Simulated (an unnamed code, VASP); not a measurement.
# NiO at 2 levels of theory: results, times and hardware

The system is a crystal of composition NiO. A run at the r²SCAN level (4 atoms, 6×6×4 k mesh) finished in 1.9 min in VASP, with 1 MPI rank on an Intel Xeon Platinum 8488C (Sapphire Rapids).

Starting cell: 4 atoms, space group P6_3mc, edges of 3.146, 3.146 and 5.254 Å, angles of 90°, 90° and 120°, 11.26 Å³ per atom. Relaxation of cell and atoms, run with the unnamed code. Further output: populations. Settings: plane waves to 420 eV with PAW; an 18×18×8 k mesh; spin-polarised; PBE. Result: relaxed volume 11.24 Å³/atom, no gap, net moment 3.80 μB.

Another cell: 4 atoms, space group P6_3mc, edges of 3.181, 3.181 and 5.197 Å, angles of 90°, 90° and 120°, 11.39 Å³ per atom. Single point with forces, stress and populations, computed with VASP 6.6.1. Settings: plane waves to 520 eV with PAW (Ni, O); a 6×6×4 k mesh; spin-polarised. r²SCAN took 1.9 min with 1 MPI rank on an Intel Xeon Platinum 8488C (Sapphire Rapids). Result: no gap, pressure −5.2 GPa, largest force 0.302 eV/Å, net moment 4.00 μB.

The time of r²SCAN includes a first step with PBE, which took 25 s.

Each step of the r²SCAN run was launched with `mpirun -np 1 vasp_std > vasp.out`.

Each time is the wall time of a single run on a host shared with other jobs, which makes it rough. The results hold for the settings shown, and need not be converged.
